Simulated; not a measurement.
# Timings for C3H7BN2Si: HF and r²SCAN

C3H7BN2Si (SMILES Bc1cnc([SiH3])[nH]1) has 14 atoms, and is taken here as neutral and with spin multiplicity 1. A run at the r²SCAN-D4/def2-SVP level (137 basis functions) took 13 s, on 2 threads of an Intel Xeon at 2.5 GHz (Skylake/Cascade Lake). Every run below took under a minute.

Neighbour distances include: Si–C 1.87 Å, C–N 1.32 to 1.38 Å, C–C 1.39 Å, B–C 1.51 Å. Single points, run with an electronic-structure code. Each one ran with 2 threads of an Intel Xeon at 2.5 GHz (Skylake/Cascade Lake).

| Method | Basis | Energy (hartree) | HOMO–LUMO gap (eV) | Wall time | Notes |
| --- | --- | --- | --- | --- | --- |
| r²SCAN-D4 | def2-SVP (137 functions) | −541.90994 | 3.93 | 13 s | no search from other starts |
| HF | STO-3G (46 functions) | −533.73918 | – | 2.1 s |  |

No cost ratio is given, since the runs differ in settings.

The r²SCAN-D4/def2-SVP run was launched with `dft run input.yaml --threads 2 --pin off --max-ram 5220MiB --events-out events.jsonl --progress --plain --runs-dir runs`.

Each time is the wall time of a single run on a shared host, where other jobs can slow it. The times of the program are those of a development build of December 2026. Unless noted, its times include a search for a lower state from other starts. Results belong to these settings; their convergence is not shown here.
